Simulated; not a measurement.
# Ta8NO20: results and run times by method

The system is a supercell of composition Ta8NO20. A run at the HSE06 level (29 atoms, 1×1×1 shifted k mesh) took 1.8 min, on 8 threads of an Arm Neoverse V1, building on an earlier run. Every run below took under five minutes.

Cell: 29 atoms, edges of 12.505, 6.727 and 13.272 Å, angles of 68.6°, 30.1° and 81.3°, 16.82 Å³ per atom. Single points with forces, computed with an electronic-structure code. Settings: a 1×1×1 shifted k mesh; spin-polarised; total moment held. Each one ran with 8 threads of an Arm Neoverse V1.
- PBEsol (plane waves to 550 eV with PAW (an earlier set)): 10 s; gap 1.40 eV, largest force 0.030 eV/Å, net moment 1.00 μB
- r²SCAN (plane waves to 500 eV with PAW (an earlier set)): 19 s; gap 2.36 eV, largest force 0.377 eV/Å, net moment 1.00 μB
- HSE06 (plane waves to 420 eV with PAW (an earlier set); started from an earlier run; also populations, field gradients and analysis of states): 1.8 min; gap 3.64 eV, largest force 0.503 eV/Å, net moment 1.00 μB

No ratio to PBEsol is drawn for r²SCAN or HSE06, since the runs differ in settings.

The HSE06 run was launched with `dft run input.yaml --threads 8 --pin off --max-ram 19783MiB --backend cpu --events-out ev --progress --plain --runs-dir out`.

Each time is the wall time of a single run on a host shared with other jobs, which makes it rough. The program was a development build of December 2026, and later builds may differ in speed. With spin, its times can include a search for a lower state. Gaps lie between the cell's highest filled and lowest empty level on the k mesh. The 1×1×1 mesh is coarse, and a denser one would cost more. Results belong to these settings; their convergence is not shown here.
